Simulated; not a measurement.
# Zn6H8O10: results and run times by method

Zn6H8O10 has 24 atoms, and is taken here with a charge of −1 and with spin multiplicity 2. A run at the B3LYP-D4/def2-TZVP level (646 basis functions) finished in 18 s, on one NVIDIA H100 GPU and 2 threads of an AMD EPYC 7R13 (Zen 3), building on an earlier run.

Neighbour distances: Zn–Zn 2.48 to 2.89 Å, Zn–O 1.88 to 2.26 Å, O–H 0.97 to 1.01 Å. Single points, computed with an electronic-structure code. Settings: def2-TZVP (646 functions); unrestricted; no search from other starts; density fitting. Hardware for each run: one NVIDIA H100 GPU and 2 threads of an AMD EPYC 7R13 (Zen 3).

| Method | Energy (hartree) | Wall time | Notes |
| --- | --- | --- | --- |
| PBE-D4 | −11431.91382 | 17 s | started from an earlier run |
| B3LYP-D4 | −11434.60846 | 18 s | started from an earlier run |
| PBE0-D4 | −11431.99506 | 24 s |  |

No ratio to PBE-D4 is drawn for B3LYP-D4 or PBE0-D4, because of different settings or a start from an earlier run. The highest filled level lies above zero in at least one run, where the extra charge is then held only by the finite basis. A busy host probably lengthened the runs of PBE-D4, B3LYP-D4 and PBE0-D4.

The B3LYP-D4 run was launched with `dft run in.yaml --threads 2 --pin off --events-out ev --progress --plain --max-ram 32768MiB --backend cuda --devices 0, --max-vram 18GiB`.

Times are wall-clock times, each measured once on a host shared with other jobs, which makes it rough. Other jobs may have used the GPU too. The times of the program are those of a development build of December 2026. Results belong to these settings; their convergence is not shown here.
